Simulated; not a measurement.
# How long does HSE06 take for Si8SO15?

The system is a supercell of composition Si8SO15 with a charge of −1 per cell. A run at the HSE06 level (24 atoms, 1×1×1 shifted k mesh) finished in 48 s, on one NVIDIA H100 GPU and 2 threads of an AMD EPYC 7R13 (Zen 3), building on an earlier run.

Cell: 24 atoms, edges of 8.726, 8.726 and 7.186 Å, angles of 65.7°, 65.7° and 48.6°, 15.27 Å³ per atom. Single points with forces, computed with an electronic-structure code. Settings: a 1×1×1 shifted k mesh; spin-polarised; total moment held. Each one ran with one NVIDIA H100 GPU and 2 threads of an AMD EPYC 7R13 (Zen 3).

| Method | Basis | Gap (eV) | Largest force (eV/Å) | Net moment (μB) | Wall time | Notes |
| --- | --- | --- | --- | --- | --- | --- |
| PBE | PAW (an earlier set), 550 eV | 0.91 | 0.029 | 1.00 | 14 s |  |
| r²SCAN | PAW (an earlier set), 500 eV | 1.45 | 0.411 | 1.00 | 25 s |  |
| HSE06 | PAW (an earlier set), 420 eV | 1.97 | 0.482 | 1.00 | 48 s | started from an earlier run; also populations, field gradients and analysis of states |

No ratio to PBE is drawn for r²SCAN or HSE06, since the runs differ in settings. A busy host probably lengthened the runs of PBE, r²SCAN and HSE06.

Each time is the wall time of a single run on a host shared with other jobs, which makes it rough. Other jobs may have used the GPU too. The times of the program are those of a development build of December 2026. With spin, its times can include a search for a lower state. Gaps lie between the cell's highest filled and lowest empty level on the k mesh. The 1×1×1 mesh is coarse, and a denser one would cost more. The results hold for the settings shown, and need not be converged.
